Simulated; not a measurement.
BaHf2O5: results and run times by method

The system is a crystal of composition BaHf2O5. A run at the r²SCAN level (16 atoms, 6×6×2 k mesh) needed 49 s, on 1 thread of an Intel Xeon 6975P-C (Granite Rapids).

Cell: 16 atoms, space group Cmcm, edges of 6.447, 6.447 and 11.644 Å, angles of 90°, 90° and 145.7°, 17.03 Å³ per atom. Single points with forces and stress, run with an electronic-structure code. Settings: a 6×6×2 k mesh; no spin polarisation. Hardware for each run: 1 thread of an Intel Xeon 6975P-C (Granite Rapids).

Method  Basis        Gap (eV)  Pressure (GPa)  Largest force (eV/Å)  Wall time  Notes
PBE     PAW, 420 eV  3.87      0.0             0.006                 2.6 min    also bands on a path, DOS, populations and fields on a grid
r²SCAN  PAW, 500 eV  4.34      −2.9            0.328                 49 s

No ratio is drawn from the two times, since the runs differ in settings.

The r²SCAN run was launched with:
    dft run input.yaml --threads 1 --pin off --max-ram 2560MiB --backend cpu --events-out ev --progress --plain --runs-dir out

Each time is the wall time of a single run on a host shared with other jobs, which makes it rough. The program was a development build of December 2026, and later builds may differ in speed. Gaps are read on the k mesh, which can miss the band edges. Results belong to these settings; their convergence is not shown here.
